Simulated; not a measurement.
# CH9InSi2: results and run times by method

CH9InSi2 (SMILES [SiH3][CH2][InH][SiH3]) has 13 atoms, and is taken here as neutral and with spin multiplicity 1. A run at the CCSD(T)/def2-TZVPP level (291 basis functions) took 2.6 min, on 4 threads of an Intel Xeon Platinum 8488C (Sapphire Rapids). Every run below took under five minutes.

Neighbour distances include: In–Si 2.58 Å, In–C 2.17 Å, Si–C 1.86 Å, In–H 1.73 Å. Single points, computed with an electronic-structure code. Settings: core potential. Each one ran with 4 threads of an Intel Xeon Platinum 8488C (Sapphire Rapids).

| Method | Basis | Energy (hartree) | Correlation energy (hartree) | HOMO–LUMO gap (eV) | Dipole (D) | Wall time | Notes |
| --- | --- | --- | --- | --- | --- | --- | --- |
| LDA | def2-TZVPP (291 functions) | −809.56129 | – | 3.36 | – | 1.2 s |  |
| BLYP-D4 | def2-TZVPP (291 functions) | −812.57724 | – | 3.38 | – | 2.2 s |  |
| B97M-V | def2-TZVPP (291 functions) | −812.50647 | – | 3.73 | – | 6.5 s |  |
| r²SCAN-D4 | def2-TZVPP (291 functions) | −812.63920 | – | 3.89 | 1.11 | 3.8 s | also forces |
| HF | def2-mTZVP (126 functions) | −810.16093 | – | – | 1.16 | 2.3 s | unrestricted; also forces |
| HSE06-D4 | def2-TZVPP (291 functions) | −812.33771 | – | 4.47 | – | 3.4 s |  |
| PBE0-D4 | def2-TZVPP (291 functions) | −812.35642 | – | 5.21 | – | 3.0 s |  |
| r²SCAN0-D4 | def2-TZVPP (291 functions) | −812.59748 | – | 5.46 | – | 4.3 s |  |
| PBE-QIDH | def2-TZVPP (291 functions) | −811.96843 | – | – | – | 6.0 s | 15 frozen orbitals |
| MP2 | def2-QZVPP (549 functions) | −811.16924 | −0.95001 | – | – | 26 s | 15 frozen orbitals |
| RPA@PBE | def2-TZVPP (291 functions) | −811.39880 | −1.26672 | – | – | 6.0 s | 15 frozen orbitals |
| CCSD(T) | def2-TZVPP (291 functions) | −811.01377 | −0.81584 | – | – | 2.6 min | 15 frozen orbitals |

At the same numerical settings on the same kind of machine, PBE-QIDH/def2-TZVPP took about 5.0 times as long as LDA/def2-TZVPP, RPA@PBE/def2-TZVPP about 5.0 times and CCSD(T)/def2-TZVPP about 130 times. No ratio to LDA/def2-TZVPP is drawn for r²SCAN-D4/def2-TZVPP or MP2/def2-QZVPP, since the runs differ in settings.

The CCSD(T)/def2-TZVPP run was launched with `dft run in.yaml --threads 4 --pin off --events-out ev --progress --plain --max-ram 10444MiB`.

Each time is the wall time of a single run on a shared host, where other jobs can slow it. The program was a development build of December 2026, and later builds may differ in speed. Unless noted, its times include a search for a lower state from other starts. Results belong to these settings; their convergence is not shown here.
